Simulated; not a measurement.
# C4H2Li: results and run times by method

C4H2Li has 7 atoms, and is taken here with a charge of −1 and with spin multiplicity 1. A run at the CCSD(T)/def2-SVPD level (108 basis functions) needed 6.9 s, on 2 threads of an Arm Neoverse V2. Every run below took under ten seconds.

Neighbour distances: C–C 1.28 to 1.62 Å, Li–C 2.08 Å, C–H 1.09 Å, Li–H 1.70 Å. Single points, computed with an electronic-structure code. Each one ran with 2 threads of an Arm Neoverse V2.

| Method | Basis | Energy (hartree) | Correlation energy (hartree) | Wall time | Notes |
| --- | --- | --- | --- | --- | --- |
| MP2 | def2-TZVPPD (204 functions) | −160.58966 | −0.65135 | 2.4 s | 4 frozen orbitals |
| CCSD(T) | def2-SVPD (108 functions) | −160.36140 | −0.59921 | 6.9 s | 4 frozen orbitals |

No ratio is drawn from the two times, since the runs differ in settings.

The CCSD(T)/def2-SVPD run was launched with `dft run input.yaml --threads 2 --pin off --max-ram 4350MiB --events-out events.jsonl --progress --plain --runs-dir runs`.

Times are wall-clock times, each measured once on a host shared with other jobs, which makes it rough. The times of the program are those of a development build of December 2026. Unless noted, its times include a search for a lower state from other starts. The results hold for the settings shown, and need not be converged.
